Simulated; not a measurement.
# How long does PBE0 take for Ge4?

Ge4 has 4 atoms, and is taken here with a charge of −4 and with spin multiplicity 3, which need not be its ground state. A run at the PBE0-D4/def2-TZVPD level (216 basis functions) needed 2.4 min, on 4 threads of an Arm Neoverse N1.

Neighbour distances: Ge–Ge 2.64 Å. Single points, run with an electronic-structure code. Settings: def2-TZVPD (216 functions); unrestricted; no search from other starts. Each one ran with 4 threads of an Arm Neoverse N1.

| Method | Energy (hartree) | Wall time | Notes |
| --- | --- | --- | --- |
| PBE-D4 | −8306.16185 | 28 s | started from an earlier run |
| r²SCAN-D4 | −8307.35504 | 81 s | started from an earlier run |
| PBE0-D4 | −8306.34713 | 2.4 min |  |

No ratio to PBE-D4 is drawn for r²SCAN-D4 or PBE0-D4, because of different settings or a start from an earlier run. The highest filled level lies above zero in at least one run, where the extra charge is then held only by the finite basis.

The PBE0-D4 run was launched with `dft run in.yaml --threads 4 --pin off --events-out ev --progress --plain --max-ram 3916MiB`.

Times are wall-clock times, each measured once on a shared host, where other jobs can slow it. The times of the program are those of a development build of December 2026. The results hold for the settings shown, and need not be converged.
